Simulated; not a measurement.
# Timings for C2H8KNSn: MP2 and CCSD(T)

C2H8KNSn has 13 atoms, and is taken here as neutral and with spin multiplicity 1. A run at the CCSD(T)/def2-SVP level (132 basis functions) took 35 s, on 2 threads of an Arm Neoverse V2. Every run below took under a minute.

Neighbour distances include: K–Sn 3.29 Å, Sn–N 2.26 Å, Sn–C 2.27 Å, K–N 2.60 Å. Single points, computed with an electronic-structure code. Settings: core potential. Hardware for each run: 2 threads of an Arm Neoverse V2.
- MP2 (def2-TZVPP, 288 functions; 12 frozen orbitals): 11 s; energy −948.50194 hartree, correlation energy −1.08912 hartree
- CCSD(T) (def2-SVP, 132 functions; 12 frozen orbitals): 35 s; energy −947.89740 hartree, correlation energy −0.72144 hartree

No cost ratio is given, since the runs differ in settings.

The CCSD(T)/def2-SVP run was launched with `dft run input.yaml --threads 2 --pin off --max-ram 4350MiB --events-out events.jsonl --progress --plain --runs-dir runs`.

Times are wall-clock times, each measured once on a host shared with other jobs, which makes it rough. The program was a development build of December 2026, and later builds may differ in speed. Unless noted, its times include a search for a lower state from other starts. The results hold for the settings shown, and need not be converged.
